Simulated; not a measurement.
# How long does HSE06 take for In8Ga8P16?

The system is an interface cell of composition In8Ga8P16. A run at the HSE06 level (32 atoms, 4×3×1 k mesh) took 52 s, on one NVIDIA H100 GPU and 4 threads of an AMD EPYC 7R13 (Zen 3).

Cell: 32 atoms, edges of 4.156, 5.878 and 31.517 Å, angles of 90°. Single points with forces, populations and analysis of states, run with an electronic-structure code. Settings: a 4×3×1 k mesh; no spin polarisation. Hardware for each run: one NVIDIA H100 GPU and 4 threads of an AMD EPYC 7R13 (Zen 3).

| Method | Basis | Gap (eV) | Largest force (eV/Å) | Wall time | Notes |
| --- | --- | --- | --- | --- | --- |
| r²SCAN | PAW, 500 eV | 0.80 | 0.044 | 7.2 s | also fields on a grid |
| HSE06 | PAW, 420 eV | 1.18 | 0.035 | 52 s |  |

No cost ratio is given, since the runs differ in settings.

The HSE06 run was launched with `dft run in.yaml --threads 4 --pin off --max-ram 61750MiB --runs-dir r --events-out ev --progress --plain --backend cuda --devices 0, --max-vram 37GiB`.

Times are wall-clock times, each measured once on a shared host, where other jobs can slow it. Other jobs may have used the GPU too. The times of the program are those of a development build of December 2026. Gaps lie between the cell's highest filled and lowest empty level on the k mesh. Results belong to these settings; their convergence is not shown here.
